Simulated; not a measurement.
# What PBE and PBE0 cost for C2H6Mn

C2H6Mn has 9 atoms, and is taken here with a charge of −1 and with spin multiplicity 7, which need not be its ground state. A run at the PBE0-D4/def2-TZVPD level (176 basis functions) needed 18 s, on 4 threads of an Arm Neoverse V1.

Neighbour distances: Mn–C 2.06 Å, C–H 1.10 Å. Single points, computed with an electronic-structure code. Settings: def2-TZVPD (176 functions); unrestricted; no search from other starts. Each run used 4 threads of an Arm Neoverse V1.

| Method | Energy (hartree) | Wall time | Notes |
| --- | --- | --- | --- |
| PBE-D4 | −1230.45624 | 10 s | started from an earlier run |
| r²SCAN-D4 | −1230.74399 | 19 s | started from an earlier run |
| PBE0-D4 | −1230.50004 | 18 s |  |

No ratio to PBE-D4 is drawn for r²SCAN-D4 or PBE0-D4, because of different settings or a start from an earlier run. The highest filled level lies above zero in at least one run, where the extra charge is then held only by the finite basis.

The PBE0-D4 run was launched with `dft run in.yaml --threads 4 --pin off --events-out ev --progress --plain --max-ram 3916MiB`.

Times are wall-clock times, each measured once on a host shared with other jobs, which makes it rough. The times of the program are those of a development build of December 2026. Results belong to these settings; their convergence is not shown here.
